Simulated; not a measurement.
# What PBEsol and r²SCAN cost for Rb11

The system is a slab of composition Rb11. A run at the r²SCAN level (11 atoms, 5×8×1 k mesh) took 2.5 min, on 2 threads of an Intel Xeon at 2.3 GHz.

Starting cell: 11 atoms, edges of 7.905, 4.841 and 42.821 Å, angles of 90°. Relaxation of the atoms, run with an electronic-structure code. Settings: plane waves to 420 eV with PAW; a 5×9×1 k mesh; no spin polarisation. PBEsol took 8.2 min on 2 threads of an Intel Xeon at 2.3 GHz. Result: no gap.

Another structure of this composition: 11 atoms, edges of 8.101, 4.961 and 43.386 Å, angles of 90°. Single point with forces, run with an electronic-structure code. Settings: plane waves to 500 eV with PAW; a 5×8×1 k mesh; no spin polarisation. r²SCAN took 2.5 min on 2 threads of an Intel Xeon at 2.3 GHz. Result: no gap, largest force 0.034 eV/Å.

The r²SCAN run was launched with `dft run input.yaml --threads 2 --pin off --max-ram 4096MiB --backend cpu --events-out ev --progress --plain --runs-dir out`.

Times are wall-clock times, each measured once on a shared host, where other jobs can slow it. The times of the program are those of a development build of December 2026. The results hold for the settings shown, and need not be converged.
